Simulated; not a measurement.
# How long does CCSDT(Q) take for AlAsH3?

AlAsH3 has 5 atoms, and is taken here as neutral and with spin multiplicity 4, which need not be its ground state. A run at the CCSDT(Q)/cc-pVDZ level (60 basis functions) needed 80 s, on 1 thread of an Arm Neoverse V1. Every run below took under five minutes.

Neighbour distances: Al–As 2.46 Å, As–H 1.52 to 1.53 Å, Al–H 1.61 Å. Single points, run with an electronic-structure code. Each one ran with 1 thread of an Arm Neoverse V1.

| Method | Basis | Energy (hartree) | Correlation energy (hartree) | Dipole (D) | Wall time | Notes |
| --- | --- | --- | --- | --- | --- | --- |
| LDA | cc-pVDZ (60 functions) | −2475.52034 | – | – | 1.8 s | unrestricted |
| PBE | cc-pVDZ (60 functions) | −2479.42449 | – | – | 2.7 s | unrestricted |
| r²SCAN | cc-pVDZ (60 functions) | −2479.86719 | – | 3.30 | 9.0 s | unrestricted; also forces |
| HF | cc-pVDZ (60 functions) | −2477.68775 | – | – | 1.7 s | unrestricted |
| B3LYP | cc-pVDZ (60 functions) | −2479.96324 | – | – | 3.8 s | unrestricted |
| BHLYP | cc-pVDZ (60 functions) | −2479.87763 | – | – | 3.3 s | unrestricted |
| PBE0 | cc-pVDZ (60 functions) | −2479.51526 | – | 3.40 | 4.4 s | unrestricted; also forces |
| B2PLYP | cc-pVDZ (60 functions) | −2479.34607 | – | – | 3.8 s | 19 frozen orbitals; unrestricted |
| MP2 | STO-3G (30 functions) | −2449.82011 | −0.04347 | – | 1.1 s | 19 frozen orbitals; unrestricted; also forces |
| RPA@PBE | cc-pVDZ (60 functions) | −2477.98330 | −0.32986 | – | 4.0 s | 19 frozen orbitals; unrestricted |
| SC-NEVPT2(7,5) | cc-pVDZ (60 functions) | −2477.82562 | – | – | 9.5 s | frozen core; restricted open-shell; also forces |
| CCSD(T) | cc-pVDZ (60 functions) | −2477.87678 | −0.18903 | – | 11 s | 19 frozen orbitals; unrestricted; also forces |
| CCSDT(Q) | cc-pVDZ (60 functions) | −2477.87850 | −0.19075 | – | 80 s | 19 frozen orbitals; unrestricted |

No ratio to PBE/cc-pVDZ is drawn for the higher levels, because of different settings or searches for a lower state. CCSDT(Q)/cc-pVDZ lies 1.72 millihartree below CCSD(T)/cc-pVDZ.

The CCSDT(Q)/cc-pVDZ run was launched with `dft run in.yaml --threads 1 --pin off --events-out ev --progress --plain --max-ram 2393MiB`.

Times are wall-clock times, each measured once on a host shared with other jobs, which makes it rough. The program was a development build of December 2026, and later builds may differ in speed. Unless noted, its times include a search for a lower state from other starts. Results belong to these settings; their convergence is not shown here.
